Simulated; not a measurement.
# How long does CCSD(T) take for Si2H3O2Cl?

Si2H3O2Cl (SMILES O=[SiH]O[SiH2]Cl) has 8 atoms, and is taken here as neutral and with spin multiplicity 1. A run at the CCSD(T)/def2-SVP level (97 basis functions) finished in 5.4 s, on 1 thread of an Intel Xeon 6975P-C (Granite Rapids). Every run below took under ten seconds.

Neighbour distances: Si–Cl 2.07 Å, Si–O 1.53 to 1.66 Å, Si–H 1.47 to 1.48 Å. Single points, run with an electronic-structure code. Each run used 1 thread of an Intel Xeon 6975P-C (Granite Rapids).

| Method | Basis | Energy (hartree) | Correlation energy (hartree) | Wall time | Notes |
| --- | --- | --- | --- | --- | --- |
| MP2 | def2-TZVPP (230 functions) | −1189.99070 | −0.88955 | 5.7 s | 17 frozen orbitals |
| CCSD(T) | def2-SVP (97 functions) | −1189.26284 | −0.73934 | 5.4 s | 17 frozen orbitals |

No ratio is drawn from the two times, since the runs differ in settings.

Another geometry was used too. Neighbour distances: Si–Cl 1.99 Å, Si–O 1.50 to 1.62 Å, Si–H 1.44 to 1.46 Å. Single point, computed with an electronic-structure code. Settings: def2-SVP (97 functions); no search from other starts. r²SCAN-D4 took 1.4 s on 1 thread of an Intel Xeon 6975P-C (Granite Rapids). Result: energy −1190.96298 hartree, HOMO–LUMO gap 5.56 eV.

The CCSD(T)/def2-SVP run was launched with `dft run input.yaml --threads 1 --pin off --max-ram 2610MiB --events-out events.jsonl --progress --plain --runs-dir runs`.

Each time is the wall time of a single run on a host shared with other jobs, which makes it rough. The times of the program are those of a development build of December 2026. Unless noted, its times include a search for a lower state from other starts. The results hold for the settings shown, and need not be converged.
